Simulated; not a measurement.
# GeSiH4F2 at 2 levels of theory: results, times and hardware

GeSiH4F2 (SMILES F[SiH2][GeH2][F]) has 8 atoms, and is taken here as neutral and with spin multiplicity 3, which need not be its ground state. A run at the PBE0-DH/pcseg-2 level (193 basis functions) finished in 23 s, on 4 threads of an Arm Neoverse V2.

Neighbour distances include: Ge–Si 2.35 Å, Ge–F 1.76 Å, Si–F 1.60 Å, Ge–H 1.52 Å. Single point, computed with an electronic-structure code. Settings: def2-SVP (98 functions); unrestricted; no search from other starts. r²SCAN-D4 took 1.6 s on 2 threads of an Intel Xeon 6975P-C (Granite Rapids). Result: energy −2567.83448 hartree.

Another geometry was used too. Neighbour distances include: Ge–Si 2.39 Å, Ge–F 1.75 Å, Si–F 1.60 Å, Ge–H 1.54 Å. Single point with forces, computed with an electronic-structure code. Settings: pcseg-2 (193 functions); unrestricted. PBE0-DH (16 frozen orbitals) took 23 s on 4 threads of an Arm Neoverse V2. Result: energy −2567.88331 hartree.

The PBE0-DH/pcseg-2 run was launched with `dft run in.yaml --threads 4 --pin off --events-out ev --progress --plain --max-ram 10444MiB`.

Each time is the wall time of a single run on a shared host, where other jobs can slow it. The program was a development build of December 2026, and later builds may differ in speed. Unless noted, its times include a search for a lower state from other starts. The results hold for the settings shown, and need not be converged.
